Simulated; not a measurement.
# Timings for MgGaSiH4: PBE0, CCSD(T) and more

MgGaSiH4 has 7 atoms, and is taken here with a charge of −1 and with spin multiplicity 1. A run at the CCSD(T)/def2-SVPD level (115 basis functions) finished in 13 s, on 2 threads of an Arm Neoverse V2. Every run below took under a minute.

Neighbour distances: Ga–Si 2.36 Å, Mg–Si 3.09 Å, Ga–H 1.61 Å, Si–H 1.52 Å. Single points, run with an electronic-structure code. Each run used 2 threads of an Arm Neoverse V2.
- PBE0 (def2-TZVPD, 168 functions; also forces): 4.2 s; energy −2416.36356 hartree, HOMO–LUMO gap 2.56 eV
- MP2 (def2-TZVPPD, 205 functions; 15 frozen orbitals): 4.8 s; energy −2414.68606 hartree, correlation energy −0.57405 hartree
- CCSD(T) (def2-SVPD, 115 functions; 15 frozen orbitals): 13 s; energy −2414.12630 hartree, correlation energy −0.43254 hartree

No ratio to PBE0/def2-TZVPD is drawn for MP2/def2-TZVPPD or CCSD(T)/def2-SVPD, since the runs differ in settings.

The CCSD(T)/def2-SVPD run was launched with `dft run input.yaml --threads 2 --pin off --max-ram 4350MiB --events-out events.jsonl --progress --plain --runs-dir runs`.

Each time is the wall time of a single run on a host shared with other jobs, which makes it rough. The times of the program are those of a development build of December 2026. Unless noted, its times include a search for a lower state from other starts. Results belong to these settings; their convergence is not shown here.
